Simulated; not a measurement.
What PBE and RPA@PBE cost for Ca7

Ca7 has 7 atoms, and is taken here with a charge of +1 and with spin multiplicity 2. A run at the RPA@PBE/def2-TZVP level (252 basis functions) took 53 s, on 4 threads of an Arm Neoverse V1, building on an earlier run. Every run below took under five minutes.

Neighbour distances: Ca–Ca 3.65 to 3.98 Å. Single points, computed with an electronic-structure code. Settings: unrestricted; no search from other starts. Hardware for each run: 4 threads of an Arm Neoverse V1.

Method    Basis                      Energy (hartree)  Correlation energy (hartree)  Wall time  Notes
LDA       def2-TZVP (252 functions)  −4730.03694       –                             12 s       started from an earlier run
PBE       def2-TZVP (252 functions)  −4741.35198       –                             59 s       started from an earlier run; also forces
r²SCAN    def2-TZVP (252 functions)  −4742.61171       –                             3.1 min    started from an earlier run
HF        STO-3G (91 functions)      −4689.87861       –                             4.7 s
PBE0      def2-TZVP (252 functions)  −4741.65640       –                             93 s       started from an earlier run
r²SCAN0   def2-TZVP (252 functions)  −4742.61011       –                             2.2 min    started from an earlier run
PBE-QIDH  def2-TZVP (252 functions)  −4740.93756       –                             2.1 min    35 frozen orbitals; started from an earlier run
MP2       def2-TZVP (252 functions)  −4738.52189       −1.39873                      1.9 min    35 frozen orbitals; started from an earlier run
RPA@PBE   def2-TZVP (252 functions)  −4739.34999       −2.36781                      53 s       35 frozen orbitals; started from an earlier run

No ratio to PBE/def2-TZVP is drawn for the higher levels, since the runs differ in settings. ⟨S²⟩ of the unrestricted determinant reaches 3.38, against 0.75 for a pure spin state.

The RPA@PBE/def2-TZVP run was launched with:
    dft run in.yaml --threads 4 --pin off --events-out ev --progress --plain --max-ram 4787MiB

Times are wall-clock times, each measured once on a shared host, where other jobs can slow it. The times of the program are those of a development build of December 2026. Results belong to these settings; their convergence is not shown here.
